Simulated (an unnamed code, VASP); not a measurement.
# AuSb2 at 5 levels of theory: results, times and hardware

The system is a crystal of composition AuSb2. A run at the HSE06 level (3 atoms, 6×6×6 k mesh) needed 29 s in the unnamed code, on 4 threads of an Arm Neoverse V1.

Cell: 3 atoms, space group Fm-3m, edges of 4.707 Å, angles of 60°, 24.57 Å³ per atom. Single points with forces and stress, computed with the unnamed code. Settings: a 6×6×6 k mesh; no spin polarisation. Hardware for each run: 4 threads of an Arm Neoverse V1.

| Method | Basis | Gap (eV) | Pressure (GPa) | Wall time | Notes |
| --- | --- | --- | --- | --- | --- |
| PBE | PAW, 420 eV | none | 9.4 | 0.72 s |  |
| revPBE | PAW, 420 eV | none | 10.8 | 2.0 s |  |
| r²SCAN | PAW, 500 eV | none | 7.9 | 1.8 s |  |
| HSE06 | PAW, 420 eV | none | 7.1 | 29 s | also DOS, populations and fields on a grid |

No ratio to PBE is drawn for r²SCAN or HSE06, since the runs differ in settings.

The starting cell is the same as above. Relaxations of cell and atoms, computed with VASP 6.6.1. Settings: no spin polarisation.

| Method | Basis | k mesh | Relaxed volume (Å³/atom) | Gap (eV) | Hardware |
| --- | --- | --- | --- | --- | --- |
| LDA | PAW (Au, Sb), 500 eV | 12×12×12 | 25.39 | none | 1 MPI rank, AMD EPYC (Zen 5) |
| r²SCAN | PAW (Au, Sb), 550 eV | 11×11×11 | 26.59 | none | 1 MPI rank, AMD EPYC (Zen 4) |

The HSE06 run was launched with `dft run input.yaml --threads 4 --pin off --max-ram 8192MiB --backend cpu --events-out ev --progress --plain --runs-dir out`.

Times are wall-clock times, each measured once on a shared host, where other jobs can slow it. The times of the unnamed code are those of a development build of December 2026. The results hold for the settings shown, and need not be converged.
